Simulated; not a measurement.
# How long does CCSD(T) take for InAlSiH4S?

InAlSiH4S has 8 atoms, and is taken here as neutral and with spin multiplicity 1. A run at the CCSD(T)/def2-SVP level (100 basis functions) took 6.0 s, on 2 threads of an Arm Neoverse V2. Every run below took under a minute.

Neighbour distances include: In–S 2.70 Å, In–Al 3.20 Å, Si–S 2.25 Å, Al–S 2.38 Å. Single points, run with an electronic-structure code. Settings: core potential. Each run used 2 threads of an Arm Neoverse V2.
- PBE0 (def2-TZVPD, 224 functions; also forces): 11 s; energy −1122.38780 hartree, HOMO–LUMO gap 4.32 eV, dipole 2.84 D
- MP2 (def2-TZVPP, 232 functions; 19 frozen orbitals): 6.9 s; energy −1120.68512 hartree, correlation energy −0.66151 hartree
- CCSD(T) (def2-SVP, 100 functions; 19 frozen orbitals): 6.0 s; energy −1120.13349 hartree, correlation energy −0.43830 hartree

No ratio to PBE0/def2-TZVPD is drawn for MP2/def2-TZVPP or CCSD(T)/def2-SVP, since the runs differ in settings.

The CCSD(T)/def2-SVP run was launched with `dft run input.yaml --threads 2 --pin off --max-ram 4350MiB --events-out events.jsonl --progress --plain --runs-dir runs`.

Each time is the wall time of a single run on a shared host, where other jobs can slow it. The times of the program are those of a development build of December 2026. Unless noted, its times include a search for a lower state from other starts. The results hold for the settings shown, and need not be converged.
